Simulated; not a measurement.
# The cost of calculations on CH2GeSi

CH2GeSi (SMILES [SiH2]=[C]=[Ge]) has 5 atoms, and is taken here as neutral and with spin multiplicity 1. A run at the r²SCAN-D4/def2-SVP level (74 basis functions) took 1.7 s, on 1 thread of an Arm Neoverse V2. Every run below took under ten seconds.

Neighbour distances: Ge–C 1.78 Å, Si–C 1.75 Å, Si–H 1.47 Å. Single points, run with an electronic-structure code. Each run used 1 thread of an Arm Neoverse V2.

| Method | Basis | Energy (hartree) | Wall time | Notes |
| --- | --- | --- | --- | --- |
| r²SCAN-D4 | def2-SVP (74 functions) | −2405.25618 | 1.7 s | no search from other starts |
| HF | STO-3G (34 functions) | −2375.71583 | 0.22 s |  |

No cost ratio is given, since the runs differ in settings.

The r²SCAN-D4/def2-SVP run was launched with `dft run input.yaml --threads 1 --pin off --max-ram 2610MiB --events-out events.jsonl --progress --plain --runs-dir runs`.

Times are wall-clock times, each measured once on a host shared with other jobs, which makes it rough. The program was a development build of December 2026, and later builds may differ in speed. Unless noted, its times include a search for a lower state from other starts. Results belong to these settings; their convergence is not shown here.
